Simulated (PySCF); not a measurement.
How long does B3LYP take for C5H7F?

C5H7F (SMILES FC1C2CCC12) has 13 atoms, and is taken here as neutral and with spin multiplicity 1. An NMR calculation at the B3LYP/pcSseg-1 level (137 basis functions) took 20 s in PySCF, on 1 thread of an Arm Neoverse N1. Every run below took under a minute.

Neighbour distances: C–F 1.36 Å, C–C 1.48 to 1.55 Å, C–H 1.09 to 1.10 Å. NMR calculations, run with PySCF 2.14.0 (with in-house routines). Settings: pcSseg-1 (137 functions); density fitting.

Method  Mean C shielding (ppm)  Mean H shielding (ppm)  HOMO–LUMO gap (eV)  Wall time  Hardware
B97-D   146.3                   29.19                   7.04                26 s       1 thread, Arm Neoverse N1
PBE     147.1                   28.98                   6.94                26 s       1 thread, Arm Neoverse N1
B3LYP   147.1                   29.20                   8.55                20 s       1 thread, Arm Neoverse N1
PBE0    153.3                   29.09                   9.09                9.5 s      1 thread, Arm Neoverse V2

On like hardware and at like settings, B3LYP took about 0.75 times as long as PBE. A ratio under one can come from fewer iterations or a quieter host. No ratio to PBE is drawn for PBE0, since the runs differ in hardware.

Times are wall-clock times, each measured once on a host shared with other jobs, which makes it rough. Results belong to these settings; their convergence is not shown here.
